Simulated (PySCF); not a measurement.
# What CAM-B3LYP and PBE0 cost for C7H11F2

C7H11F2 has 20 atoms, and is taken here with a charge of +1 and with spin multiplicity 1. An NMR calculation at the PBE0/pcSseg-1 level (208 basis functions) needed 37 s in PySCF, on 1 thread of an Arm Neoverse V1. Every run below took under a minute.

Neighbour distances: C–F 1.29 Å, C–C 1.37 to 1.65 Å, C–H 1.08 to 1.09 Å. NMR calculations, computed with PySCF 2.14.0 (with in-house routines). Settings: pcSseg-1 (208 functions); density fitting. Each one ran with 1 thread of an Arm Neoverse V1.
- CAM-B3LYP: 50 s; mean C shielding 113.0 ppm, mean H shielding 29.30 ppm, HOMO–LUMO gap 8.21 eV
- PBE0: 37 s; mean C shielding 115.5 ppm, mean H shielding 29.20 ppm, HOMO–LUMO gap 5.77 eV

Times are wall-clock times, each measured once on a host shared with other jobs, which makes it rough. Results belong to these settings; their convergence is not shown here.
